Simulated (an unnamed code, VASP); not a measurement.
# How long does r²SCAN take for HgI?

The system is a crystal of composition HgI. A run at the r²SCAN level (2 atoms, 5×5×5 k mesh) needed 2.4 s in the unnamed code, on 1 thread of an Intel Xeon 6975P-C (Granite Rapids).

Starting cell: 2 atoms, space group Pm-3m, edges of 4.247 Å, angles of 90°, 38.31 Å³ per atom. Relaxation of cell and atoms, computed with VASP 6.6.1. Settings: plane waves to 500 eV with PAW (Hg, I); a 3×3×3 k mesh; no spin polarisation; PBE. Result: relaxed volume 35.24 Å³/atom, no gap.

A busy host probably lengthened the run of PBE.

Another cell: 2 atoms, space group Pm-3m, edges of 4.065 Å, angles of 90°, 33.58 Å³ per atom. Single point with forces and stress, computed with the unnamed code. Settings: plane waves to 500 eV with PAW; a 5×5×5 k mesh; no spin polarisation. r²SCAN took 2.4 s on 1 thread of an Intel Xeon 6975P-C (Granite Rapids). Result: no gap, pressure −1.7 GPa.

The r²SCAN run was launched with `dft run input.yaml --threads 1 --pin off --max-ram 2560MiB --backend cpu --events-out ev --progress --plain --runs-dir out`.

Each time is the wall time of a single run on a shared host, where other jobs can slow it. The unnamed code was a development build of December 2026, and later builds may differ in speed. The 3×3×3 mesh is coarse, and a denser one would cost more. The results hold for the settings shown, and need not be converged.
